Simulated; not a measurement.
# How long does CCSD(T) take for C2H7GeNSi?

C2H7GeNSi (SMILES N=C=C[SiH2][GeH3]) has 12 atoms, and is taken here as neutral and with spin multiplicity 1. A run at the CCSD(T)/def2-TZVPP level (281 basis functions) finished in 6.1 min, on 4 threads of an Arm Neoverse V2. Every run below took under ten minutes.

Neighbour distances include: Ge–Si 2.38 Å, Si–C 1.85 Å, C–N 1.21 Å, C–C 1.31 Å. Single points, computed with an electronic-structure code. Hardware for each run: 4 threads of an Arm Neoverse V2.

| Method | Basis | Energy (hartree) | Correlation energy (hartree) | HOMO–LUMO gap (eV) | Dipole (D) | Wall time | Notes |
| --- | --- | --- | --- | --- | --- | --- | --- |
| PBE-D4 | def2-TZVPP (281 functions) | −2501.06081 | – | 4.46 | 1.24 | 3.2 s | also forces |
| r²SCAN-D4 | def2-TZVPP (281 functions) | −2501.57969 | – | 4.92 | 1.25 | 6.5 s | also forces |
| B3LYP-D4 | def2-TZVPP (281 functions) | −2501.78148 | – | 6.16 | 1.22 | 7.0 s | also forces |
| PBE0-D4 | def2-TZVPP (281 functions) | −2501.15082 | – | 6.59 | – | 4.2 s |  |
| ωB97X-V | def2-TZVPP (281 functions) | −2501.40955 | – | 11.01 | – | 11 s |  |
| B2PLYP | def2-TZVPP (281 functions) | −2501.08252 | – | – | – | 8.5 s | 17 frozen orbitals |
| MP2 | def2-QZVPP (540 functions) | −2499.83883 | −1.20192 | – | – | 35 s | 17 frozen orbitals |
| CCSD(T) | def2-TZVPP (281 functions) | −2499.55970 | −0.97952 | – | – | 6.1 min | 17 frozen orbitals |

With matching settings and hardware, r²SCAN-D4/def2-TZVPP took about 2.0 times as long as PBE-D4/def2-TZVPP, and B3LYP-D4/def2-TZVPP about 2.2 times. No ratio to PBE-D4/def2-TZVPP is drawn for the other higher levels, since the runs differ in settings.

The CCSD(T)/def2-TZVPP run was launched with `dft run in.yaml --threads 4 --pin off --events-out ev --progress --plain --max-ram 10444MiB`.

Each time is the wall time of a single run on a host shared with other jobs, which makes it rough. The program was a development build of December 2026, and later builds may differ in speed. Unless noted, its times include a search for a lower state from other starts. Results belong to these settings; their convergence is not shown here.
